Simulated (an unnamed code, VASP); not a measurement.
# What r²SCAN cost for LiNbSe2

The system is a crystal of composition LiNbSe2. A relaxation of cell and atoms at the r²SCAN+rVV10 level (8 atoms, 6×6×6 k mesh) finished in 2.2 min in the unnamed code, on 4 threads of an Intel Xeon Platinum 8259CL (Cascade Lake).

Starting cell: 8 atoms, space group I-42d, edges of 6.751 Å, angles of 127°, 127° and 78.2°, 23.76 Å³ per atom. Relaxation of cell and atoms, computed with the unnamed code. Settings: plane waves to 500 eV with PAW; a 6×6×6 k mesh; no spin polarisation. r²SCAN+rVV10 took 2.2 min on 4 threads of an Intel Xeon Platinum 8259CL (Cascade Lake). Result: relaxed volume 24.12 Å³/atom, no gap.

The cell is the same as at the start above. Single point with forces and stress, run with VASP 6.6.1. Settings: plane waves to 750 eV with PAW (Li_sv, Nb_sv, Se); a 6×6×6 k mesh; no spin polarisation; PBEsol, with 1 MPI rank on an AMD EPYC (Zen 5). Result: no gap, pressure 0.0 GPa.

The r²SCAN+rVV10 run was launched with `dft run input.yaml --threads 4 --pin off --max-ram 4608MiB --backend cpu --events-out ev --progress --plain --runs-dir out`.

Times are wall-clock times, each measured once on a host shared with other jobs, which makes it rough. The times of the unnamed code are those of a development build of December 2026. The results hold for the settings shown, and need not be converged.
